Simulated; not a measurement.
MgEuZn2 at 2 levels of theory: results, times and hardware

The system is a crystal of composition MgEuZn2. A relaxation of cell and atoms at the r²SCAN level (4 atoms, 12×12×12 k mesh) needed 4.1 min, on 1 thread of an Arm Neoverse V2. Every run below took under five minutes.

Starting cell: 4 atoms, space group Fm-3m, edges of 4.933 Å, angles of 60°, 21.22 Å³ per atom. Relaxations of cell and atoms, run with an electronic-structure code. Further output: populations. Settings: a 12×12×12 k mesh; spin-polarised.

Method  Basis        Relaxed volume (Å³/atom)  Gap (eV)  Net moment (μB)  Wall time  Hardware
PBE     PAW, 420 eV  21.54                     none      6.89             2.1 min    1 thread, Arm Neoverse V1
r²SCAN  PAW, 500 eV  21.08                     none      6.94             4.1 min    1 thread, Arm Neoverse V2

No cost ratio is given, since the runs differ in hardware and settings.

The r²SCAN run was launched with:
    dft run input.yaml --threads 1 --pin off --max-ram 2560MiB --backend cpu --events-out ev --progress --plain --runs-dir out

Each time is the wall time of a single run on a host shared with other jobs, which makes it rough. The times of the program are those of a development build of December 2026. With spin, its times can include a search for a lower state. Some runs may not have reached the lowest state. Results belong to these settings; their convergence is not shown here.
